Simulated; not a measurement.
# CH2FO at 15 levels of theory: results, times and hardware

CH2FO has 5 atoms, and is taken here with a charge of −1 and with spin multiplicity 1. A run at the full CI/STO-3G level (17 basis functions) needed 2.5 s, on 1 thread of an Arm Neoverse V2.

Neighbour distances: C–F 1.38 Å, C–O 1.30 Å, C–H 1.11 Å. Single points, computed with an electronic-structure code. Settings: STO-3G (17 functions). Hardware for each run: 1 thread of an Arm Neoverse V2.

| Method | Energy (hartree) | Correlation energy (hartree) | Wall time | Notes |
| --- | --- | --- | --- | --- |
| PBE | −210.92487 | – | 0.74 s |  |
| revPBE | −211.10077 | – | 0.74 s |  |
| r²SCAN | −211.08849 | – | 1.7 s |  |
| HF | −210.17976 | – | 0.08 s |  |
| B3LYP | −211.14153 | – | 0.78 s |  |
| HSE06 | −210.95689 | – | 0.95 s |  |
| PBE0 | −210.96548 | – | 0.82 s |  |
| B2PLYP | −210.86382 | – | 0.96 s | 3 frozen orbitals |
| MP2 | −210.27064 | −0.09089 | 0.08 s | 3 frozen orbitals |
| RPA@PBE | −210.36049 | −0.21263 | 1.1 s | 3 frozen orbitals |
| CCSD(T) | −210.29873 | −0.11897 | 0.12 s | 3 frozen orbitals |
| CCSDT | −210.29948 | −0.11972 | 0.22 s | 3 frozen orbitals |
| CCSDT(Q) | −210.29948 | −0.11972 | 0.26 s | 3 frozen orbitals |
| CCSDTQ | −210.29941 | −0.11965 | 7.5 s | 3 frozen orbitals |
| full CI | −210.29934 | – | 2.5 s | 3 frozen orbitals |

At the same numerical settings on the same kind of machine, RPA@PBE took about 0.64 times as long as r²SCAN, and full CI about 1.5 times. A ratio under one can come from fewer iterations or a quieter host. No ratio to r²SCAN is drawn for the other higher levels, because of different settings or a very short run. CCSDTQ lies 0.68 millihartree below CCSD(T).

The full CI run was launched with `dft run job.yaml --threads 1 --pin off --max-ram 2610MiB --events-out events.jsonl --progress --plain --runs-dir runs`.

Each time is the wall time of a single run on a shared host, where other jobs can slow it. The program was a development build of December 2026, and later builds may differ in speed. Unless noted, its times include a search for a lower state from other starts. Results belong to these settings; their convergence is not shown here.
